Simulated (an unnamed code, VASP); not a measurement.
# Zn8Al15SiO32 at 2 levels of theory: results, times and hardware

The system is a supercell of composition Zn8Al15SiO32. A run at the HSE06 level (56 atoms, 1×1×1 shifted k mesh) needed 4.3 min in the unnamed code, on 7 threads of an Arm Neoverse V2.

Cell: 56 atoms, edges of 8.091 Å, angles of 90°, 9.46 Å³ per atom. Single point with forces, populations and analysis of states, computed with the unnamed code. Settings: plane waves to 420 eV with PAW; a 1×1×1 shifted k mesh; spin-polarised; symmetry off. HSE06 took 4.3 min on 7 threads of an Arm Neoverse V2. Result: gap 0.47 eV, largest force 0.271 eV/Å, net moment 1.00 μB.

At one k point in this cell, the results of HSE06 may be off.

Starting cell: 56 atoms, edges of 8.091 Å, angles of 90°, 9.46 Å³ per atom. Its atoms' positions may differ from those above. Relaxation of the atoms, run with VASP 6.6.1. Further output: populations. Settings: plane waves to 520 eV with PAW (Al, O, Si, Zn); a 1×1×1 shifted k mesh; spin-polarised; symmetry off; PBEsol, with 8 MPI ranks on an Intel Xeon 6975P-C (Granite Rapids). Result: no gap.

The HSE06 run was launched with `dft run in.yaml --threads 7 --pin off --max-ram 13300MiB --runs-dir r --events-out ev --progress --plain`.

Times are wall-clock times, each measured once on a shared host, where other jobs can slow it. The unnamed code was a development build of December 2026, and later builds may differ in speed. With spin, its times can include a search for a lower state. Gaps lie between the cell's highest filled and lowest empty level on the k mesh. The 1×1×1 mesh is coarse, and a denser one would cost more. Results belong to these settings; their convergence is not shown here.
